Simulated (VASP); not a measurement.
The cost of calculations on Ba3NbFe3Si2O14

The system is a periodic cell of composition Ba3NbFe3Si2O14. A run at the r²SCAN level (23 atoms, 3×3×4 k mesh) took 81 min in VASP, with 1 MPI rank on an AMD EPYC (Zen 5).

Cell: 23 atoms, space group P321, edges of 8.704, 8.704 and 5.319 Å, angles of 90°, 90° and 120°, 15.17 Å³ per atom. Single points with forces, stress, populations and field gradients, computed with VASP 6.6.1. Settings: a 3×3×4 k mesh; spin-polarised.

Method    Basis                                  Gap (eV)  Pressure (GPa)  Largest force (eV/Å)  Net moment (μB)  Wall time  Hardware                            Notes
LDA+U     PAW (Ba_sv, Fe, Nb_sv, O, Si), 520 eV  1.90      −9.2            0.627                 15.00            6.9 min    4 MPI ranks, AMD EPYC 7R13 (Zen 3)  U = 4 eV on Fe
PBEsol+U  PAW (Ba_sv, Fe, Nb_sv, O, Si), 520 eV  2.08      −5.4            0.486                 15.00            13 min     4 MPI ranks, AMD EPYC 7R13 (Zen 3)  U = 4 eV on Fe
r²SCAN    PAW (Ba_sv, Fe, Nb_sv, O, Si), 580 eV  1.85      −5.1            0.509                 15.00            81 min     1 MPI rank, AMD EPYC (Zen 5)

No ratio to LDA+U is drawn for r²SCAN, since the runs differ in hardware and settings. The time of r²SCAN includes a first step with PBE, which took 27 min. A busy host probably lengthened the run of PBEsol+U.

Each step of the r²SCAN run was launched with:
    mpirun -np 1 vasp_std > vasp.out

Times are wall-clock times, each measured once on a host shared with other jobs, which makes it rough. Gaps are read on the k mesh, which can miss the band edges. Results belong to these settings; their convergence is not shown here.
